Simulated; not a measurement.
# Timings for C4H9NS: r²SCAN, CCSD(T) and more

C4H9NS (SMILES CC(=S)CCN) has 15 atoms, and is taken here as neutral and with spin multiplicity 1. A run at the CCSD(T)/def2-SVP level (133 basis functions) needed 11 s, on 2 threads of an Intel Xeon 6975P-C (Granite Rapids).

Neighbour distances include: C–S 1.64 Å, C–N 1.44 Å, C–C 1.50 to 1.57 Å, N–H 1.02 Å. Single points, run with an electronic-structure code. Each one ran with 2 threads of an Intel Xeon 6975P-C (Granite Rapids).

| Method | Basis | Energy (hartree) | Correlation energy (hartree) | Wall time | Notes |
| --- | --- | --- | --- | --- | --- |
| MP2 | def2-TZVPP (323 functions) | −609.82955 | −1.07113 | 8.7 s | 10 frozen orbitals |
| CCSD(T) | def2-SVP (133 functions) | −609.34822 | −0.96310 | 11 s | 10 frozen orbitals |

No cost ratio is given, since the runs differ in settings.

Another geometry was used too. Neighbour distances include: C–S 1.63 Å, C–N 1.43 Å, C–C 1.48 to 1.56 Å, N–H 1.01 to 1.02 Å. Single point, run with an electronic-structure code. Settings: def2-SVP (133 functions); no search from other starts. r²SCAN-D4 took 1.4 s on 2 threads of an Intel Xeon 6975P-C (Granite Rapids). Result: energy −610.33145 hartree, HOMO–LUMO gap 2.44 eV.

The CCSD(T)/def2-SVP run was launched with `dft run input.yaml --threads 2 --pin off --max-ram 5220MiB --events-out events.jsonl --progress --plain --runs-dir runs`.

Times are wall-clock times, each measured once on a shared host, where other jobs can slow it. The times of the program are those of a development build of December 2026. Unless noted, its times include a search for a lower state from other starts. Results belong to these settings; their convergence is not shown here.
